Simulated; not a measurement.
# Sr2Rh2In3: results and run times by method

The system is a crystal of composition Sr2Rh2In3. A run at the r²SCAN level (7 atoms, 8×8×8 k mesh) took 2.0 min, on 2 threads of an Intel Xeon at 2.7 GHz.

Starting cell: 7 atoms, space group C2/m, edges of 5.925, 5.925 and 7.995 Å, angles of 113.6°, 113.6° and 42.4°, 24.43 Å³ per atom. Relaxation of cell and atoms, computed with an electronic-structure code. Settings: plane waves to 420 eV with PAW; a 10×10×6 k mesh; no spin polarisation. PBE took 7.4 min on 1 thread of an Arm Neoverse V1. Result: relaxed volume 24.89 Å³/atom, no gap.

Another cell: 7 atoms, space group C2/m, edges of 4.287, 5.925 and 7.820 Å, angles of 69.6°, 74.1° and 68.8°, 24.43 Å³ per atom. Single point with forces, stress, Bader charges and fields on a grid, run with an electronic-structure code. Settings: plane waves to 500 eV with PAW; an 8×8×8 k mesh; no spin polarisation. r²SCAN took 2.0 min on 2 threads of an Intel Xeon at 2.7 GHz. Result: no gap, pressure −0.3 GPa, largest force 0.028 eV/Å.

The r²SCAN run was launched with `dft run input.yaml --threads 2 --pin off --max-ram 4096MiB --backend cpu --events-out ev --progress --plain --runs-dir out`.

Times are wall-clock times, each measured once on a shared host, where other jobs can slow it. The times of the program are those of a development build of December 2026. Results belong to these settings; their convergence is not shown here.
